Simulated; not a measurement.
# The cost of calculations on CLiSn2

CLiSn2 has 4 atoms, and is taken here with a charge of +1 and with spin multiplicity 3, which need not be its ground state. A run at the r²SCAN-D4/def2-SVP level (75 basis functions) needed 9.6 s, on 1 thread of an Arm Neoverse V1. Every run below took under a minute.

Neighbour distances: Sn–C 2.08 to 2.12 Å, Li–Sn 3.29 Å. Single points, computed with an electronic-structure code. Settings: unrestricted. Hardware for each run: 1 thread of an Arm Neoverse V1.

| Method | Basis | Energy (hartree) | Wall time | Notes |
| --- | --- | --- | --- | --- |
| r²SCAN-D4 | def2-SVP (75 functions) | −473.99381 | 9.6 s | no search from other starts; core potential |
| HF | STO-3G (64 functions) | −11971.08304 | 39 s |  |

No cost ratio is given, since the runs differ in settings. ⟨S²⟩ of the unrestricted determinant reaches 2.89, against 2.00 for a pure spin state.

The r²SCAN-D4/def2-SVP run was launched with `dft run input.yaml --threads 1 --pin off --max-ram 2610MiB --events-out events.jsonl --progress --plain --runs-dir runs`.

Each time is the wall time of a single run on a shared host, where other jobs can slow it. The program was a development build of December 2026, and later builds may differ in speed. Unless noted, its times include a search for a lower state from other starts. Results belong to these settings; their convergence is not shown here.
